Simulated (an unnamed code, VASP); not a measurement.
# C16F4: results and run times by method

The system is a slab of composition C16F4. A run at the HSE06 level (20 atoms, 4×3×1 k mesh) finished in 11 min in VASP, on one NVIDIA H100 GPU and 4 MPI ranks on an AMD EPYC 7R13 (Zen 3).

Cell: 20 atoms, edges of 2.513, 3.554 and 24.295 Å, angles of 90°. Single points with forces and stress, computed with VASP 6.6.1. Settings: plane waves to 520 eV with PAW (C, F); no spin polarisation.
- PBEsol (6×4×1 mesh): 5.0 min with 1 MPI rank on an AMD EPYC (Zen 5); gap 4.32 eV, largest force 0.472 eV/Å
- HSE06 (4×3×1 mesh; PRECFOCK = Fast; also fields on a grid): 11 min on one NVIDIA H100 GPU and 4 MPI ranks on an AMD EPYC 7R13 (Zen 3); gap 5.82 eV, largest force 0.245 eV/Å

No cost ratio is given, since the runs differ in hardware and settings. The time of HSE06 includes a first step with PBE, which took 53 s. A busy host probably lengthened the run of HSE06.

Another structure of this composition, at the start: 20 atoms, edges of 5.035, 2.518 and 22.574 Å, angles of 90°. Relaxation of the atoms, computed with the unnamed code. Further output: fields on a grid. Settings: plane waves to 500 eV with PAW (an earlier set); a 6×10×1 k mesh; no spin polarisation. r²SCAN result: gap 4.84 eV.

Each step of the HSE06 run was launched with `mpirun -np 4 vasp_std > vasp.out`.

Times are wall-clock times, each measured once on a shared host, where other jobs can slow it. Other jobs may have used the GPU too. The unnamed code was a development build of December 2026. Gaps lie between the cell's highest filled and lowest empty level on the k mesh. The results hold for the settings shown, and need not be converged.
